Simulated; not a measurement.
# C2H5In at 2 levels of theory: results, times and hardware

C2H5In has 8 atoms, and is taken here with a charge of −1 and with spin multiplicity 2. A run at the r²SCAN-D4/def2-SVPD level (112 basis functions) took 11 s, on 2 threads of an Intel Xeon at 2.5 GHz (Skylake/Cascade Lake). Every run below took under a minute.

Neighbour distances: In–C 2.36 Å, C–C 1.21 Å, C–H 1.06 Å. No bond of normal length joins its 5 pieces, which come within 0.81 Å. Single points, computed with an electronic-structure code. Settings: unrestricted. Hardware for each run: 2 threads of an Intel Xeon at 2.5 GHz (Skylake/Cascade Lake).

| Method | Basis | Energy (hartree) | Wall time | Notes |
| --- | --- | --- | --- | --- |
| r²SCAN-D4 | def2-SVPD (112 functions) | −269.15579 | 11 s | no search from other starts; core potential |
| HF | STO-3G (42 functions) | −5760.15790 | 11 s |  |

No ratio is drawn from the two times, since the runs differ in settings.

The r²SCAN-D4/def2-SVPD run was launched with `dft run input.yaml --threads 2 --pin off --max-ram 4350MiB --events-out events.jsonl --progress --plain --runs-dir runs`.

Times are wall-clock times, each measured once on a shared host, where other jobs can slow it. The times of the program are those of a development build of December 2026. Unless noted, its times include a search for a lower state from other starts. The results hold for the settings shown, and need not be converged.
